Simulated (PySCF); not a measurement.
# How long does PBE0 take for CH10As2Si2?

CH10As2Si2 (SMILES [SiH3]C([AsH2])[SiH2][AsH2]) has 15 atoms, and is taken here as neutral and with spin multiplicity 1. An NMR calculation at the PBE0/pcSseg-1 level (197 basis functions) finished in 53 s in PySCF, on 1 thread of an Arm Neoverse N1. Every run below took under a minute.

Neighbour distances include: Si–As 2.34 Å, C–As 1.99 Å, Si–C 1.90 to 1.91 Å, As–H 1.51 Å. NMR calculation with field gradients, computed with PySCF 2.14.0 (with in-house routines). Settings: pcSseg-1 (197 functions); density fitting. PBE0 took 53 s on 1 thread of an Arm Neoverse N1. Result: mean C shielding 192.8 ppm, mean H shielding 28.48 ppm, HOMO–LUMO gap 7.19 eV.

Another geometry was used too. Neighbour distances include: Si–As 2.32 Å, C–As 1.99 Å, Si–C 1.90 to 1.91 Å, As–H 1.50 to 1.51 Å. NMR calculation, computed with PySCF 2.14.0 (with in-house routines). Settings: pcSseg-1 (197 functions); density fitting. PBE took 36 s on 1 thread of an Arm Neoverse V2. Result: mean C shielding 189.7 ppm, mean H shielding 28.08 ppm, HOMO–LUMO gap 5.30 eV.

Times are wall-clock times, each measured once on a shared host, where other jobs can slow it. Results belong to these settings; their convergence is not shown here.
